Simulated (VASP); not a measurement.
# InO3 at 2 levels of theory: results, times and hardware

The system is a crystal of composition InO3. A relaxation of cell and atoms at the r²SCAN level (4 atoms, 6×6×6 k mesh) needed 5.3 min in VASP, with 1 MPI rank on an AMD EPYC (Zen 5). Every run below took under ten minutes.

Starting cell: 4 atoms, space group Pm-3m, edges of 3.578 Å, angles of 90°, 11.45 Å³ per atom. Relaxations of cell and atoms, computed with VASP 6.6.1. Further output: populations. Settings: plane waves to 600 eV with PAW (In_d, O); a 6×6×6 k mesh; spin-polarised.

| Method | Relaxed volume (Å³/atom) | Gap (eV) | Net moment (μB) | Wall time | Hardware |
| --- | --- | --- | --- | --- | --- |
| PBE | 10.52 | none | 3.01 | 3.0 min | 1 MPI rank, Intel Xeon Platinum 8259CL (Cascade Lake) |
| r²SCAN | 10.11 | none | 3.00 | 5.3 min | 1 MPI rank, AMD EPYC (Zen 5) |

No ratio is drawn from the two times, since the runs differ in hardware and settings. The cell relaxes to 10.11 Å³ per atom with r²SCAN, against 10.52 with PBE. The time of r²SCAN includes a first step with PBE, which took 24 s.

Each step of the r²SCAN run was launched with `mpirun -np 1 vasp_std > vasp.out`.

Each time is the wall time of a single run on a shared host, where other jobs can slow it. The results hold for the settings shown, and need not be converged.
